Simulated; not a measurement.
# Timings for C2H6In: PBE, CCSD(T) and more

C2H6In has 9 atoms, and is taken here with a charge of −1 and with spin multiplicity 1. A run at the CCSD(T)/def2-TZVP level (148 basis functions) finished in 36 s, on 1 thread of an AMD EPYC 9R14 (Zen 4). Every run below took under a minute.

Neighbour distances: In–C 2.32 Å, C–H 1.11 Å. Single points, computed with an electronic-structure code. Settings: def2-TZVP (148 functions); core potential. Each one ran with 1 thread of an AMD EPYC 9R14 (Zen 4).

| Method | Energy (hartree) | Correlation energy (hartree) | Wall time | Notes |
| --- | --- | --- | --- | --- |
| PBE | −269.86690 | – | 2.1 s |  |
| SVWN5 | −268.89938 | – | 1.3 s |  |
| r²SCAN | −270.00048 | – | 4.2 s |  |
| HF | −268.43429 | – | 0.91 s |  |
| B3LYP | −270.06514 | – | 2.6 s |  |
| PBE0-D4 | −269.88411 | – | 2.5 s |  |
| ωB97M-V | −269.87214 | – | 9.0 s |  |
| B2PLYP | −269.68330 | – | 5.1 s | 6 frozen orbitals |
| MP2 | −269.08751 | −0.65322 | 2.8 s | 6 frozen orbitals |
| RPA@PBE | −269.42737 | −1.03114 | 5.7 s | 6 frozen orbitals |
| CCSD(T) | −269.13916 | −0.70486 | 36 s | 6 frozen orbitals |

At the same numerical settings on the same kind of machine, B2PLYP took about 2.4 times as long as PBE, MP2 about 1.3 times and RPA@PBE about 2.7 times. No ratio to PBE is drawn for CCSD(T), since the runs differ in settings. MP2 gives 93 % of the correlation energy of CCSD(T).

The CCSD(T) run was launched with `dft run molecule.yaml --threads 1 --pin off --max-ram 3480MiB --events-out events.jsonl --progress --plain --runs-dir runs`.

Times are wall-clock times, each measured once on a shared host, where other jobs can slow it. The program was a development build of December 2026, and later builds may differ in speed. Unless noted, its times include a search for a lower state from other starts. Results belong to these settings; their convergence is not shown here.
